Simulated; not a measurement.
Timings for Zr3F: PBEsol and r²SCAN

The system is a crystal of composition Zr3F. A relaxation of cell and atoms at the r²SCAN level (8 atoms, 6×6×8 k mesh) took 83 s, on 2 threads of an Arm Neoverse V2. Every run below took under five minutes.

Starting cell: 8 atoms, space group P6_322, edges of 5.743, 5.743 and 5.272 Å, angles of 90°, 90° and 120°, 18.82 Å³ per atom. Relaxation of cell and atoms, computed with an electronic-structure code. Settings: plane waves to 500 eV with PAW; a 6×6×8 k mesh; no spin polarisation. r²SCAN took 83 s on 2 threads of an Arm Neoverse V2. Result: relaxed volume 18.83 Å³/atom, no gap.

Starting cell: 8 atoms, space group P6_322, edges of 5.658, 5.658 and 5.247 Å, angles of 90°, 90° and 120°, 18.18 Å³ per atom. Relaxation of cell and atoms, run with an electronic-structure code. Settings: plane waves to 420 eV with PAW; a 6×6×8 k mesh; no spin polarisation. PBEsol took 67 s on 2 threads of an Intel Xeon Platinum 8259CL (Cascade Lake). Result: relaxed volume 18.23 Å³/atom, no gap.

The r²SCAN run was launched with:
    dft run input.yaml --threads 2 --pin off --max-ram 5120MiB --backend cpu --events-out ev --progress --plain --runs-dir out

Each time is the wall time of a single run on a host shared with other jobs, which makes it rough. The program was a development build of December 2026, and later builds may differ in speed. The results hold for the settings shown, and need not be converged.
